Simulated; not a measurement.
# How long does CCSD(T) take for C2H7KN?

C2H7KN has 11 atoms, and is taken here with a charge of +1 and with spin multiplicity 1. A run at the CCSD(T)/def2-TZVPPD level (266 basis functions) took 2.1 min, on 4 threads of an Arm Neoverse V2. Every run below took under five minutes.

Neighbour distances include: K–N 2.49 Å, K–C 3.28 Å, C–N 1.46 Å, N–H 1.02 Å. Single points, run with an electronic-structure code. Settings: def2-TZVPPD (266 functions). Hardware for each run: 4 threads of an Arm Neoverse V2.

| Method | Energy (hartree) | Correlation energy (hartree) | HOMO–LUMO gap (eV) | Wall time | Notes |
| --- | --- | --- | --- | --- | --- |
| PBE-D4 | −734.59064 | – | – | 2.2 s |  |
| r²SCAN-D4 | −734.87227 | – | – | 3.9 s |  |
| B3LYP-D4 | −735.02112 | – | – | 2.8 s |  |
| PBE0-D4 | −734.66069 | – | 6.83 | 2.6 s |  |
| ωB97M-V | −734.88918 | – | – | 11 s |  |
| CCSD(T) | −734.13161 | −0.80607 | – | 2.1 min | 8 frozen orbitals |

At the same numerical settings on the same kind of machine, r²SCAN-D4 took about 1.8 times as long as PBE-D4, ωB97M-V about 4.8 times and CCSD(T) about 56 times.

The CCSD(T) run was launched with `dft run in.yaml --threads 4 --pin off --events-out ev --progress --plain --max-ram 9574MiB`.

Each time is the wall time of a single run on a shared host, where other jobs can slow it. The program was a development build of December 2026, and later builds may differ in speed. Unless noted, its times include a search for a lower state from other starts. Results belong to these settings; their convergence is not shown here.
